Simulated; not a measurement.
# How long does r²SCAN take for CHCl3?

The system is a crystal of composition CHCl3. A relaxation of cell and atoms at the r²SCAN level (20 atoms, 4×4×4 k mesh) took 3.0 min, on 8 threads of an Intel Xeon at 2.5 GHz (Skylake/Cascade Lake). Every run below took under ten minutes.

Starting cell: 20 atoms, space group Pnma, edges of 7.472, 9.574 and 5.837 Å, angles of 90°, 20.88 Å³ per atom. Relaxations of cell and atoms, computed with an electronic-structure code. Settings: a 4×4×4 k mesh; no spin polarisation. Each one ran with 8 threads of an Intel Xeon at 2.5 GHz (Skylake/Cascade Lake).

| Method | Basis | Relaxed volume (Å³/atom) | Gap (eV) | Wall time |
| --- | --- | --- | --- | --- |
| LDA | PAW, 420 eV | 17.43 | 4.46 | 3.0 min |
| PBE | PAW, 420 eV | 28.43 | 4.94 | 9.5 min |
| r²SCAN | PAW, 500 eV | 21.42 | 5.20 | 3.0 min |

No ratio to PBE is drawn for r²SCAN, since the runs differ in settings.

The r²SCAN run was launched with `dft run input.yaml --threads 8 --pin off --max-ram 22528MiB --backend cpu --events-out ev --progress --plain --runs-dir out`.

Each time is the wall time of a single run on a shared host, where other jobs can slow it. The program was a development build of December 2026, and later builds may differ in speed. Gaps are read on the k mesh, which can miss the band edges. The results hold for the settings shown, and need not be converged.
